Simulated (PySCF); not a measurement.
# CH13NOSi4 at 2 levels of theory: results, times and hardware

CH13NOSi4 (SMILES CN[SiH]([SiH3])[SiH2][SiH2]O) has 20 atoms, and is taken here as neutral and with spin multiplicity 1. An NMR calculation at the PBE0/pcSseg-1 level (212 basis functions) finished in 98 s in PySCF, on 1 thread of an Intel Xeon at 2.7 GHz. Every run below took under five minutes.

Neighbour distances include: Si–Si 2.34 to 2.36 Å, Si–O 1.68 Å, Si–N 1.74 Å, C–N 1.45 Å. NMR calculations, run with PySCF 2.14.0 (with in-house routines). Settings: pcSseg-1 (212 functions); density fitting. Each one ran with 1 thread of an Intel Xeon at 2.7 GHz.
- PBE0 (also field gradients and fields on a grid): 98 s; mean C shielding 151.7 ppm, mean H shielding 28.09 ppm, HOMO–LUMO gap 5.87 eV
- mPW1PW91: 69 s; mean C shielding 150.8 ppm, mean H shielding 28.17 ppm, HOMO–LUMO gap 5.92 eV

No cost ratio is given, since the runs differ in settings.

Times are wall-clock times, each measured once on a shared host, where other jobs can slow it. Results belong to these settings; their convergence is not shown here.
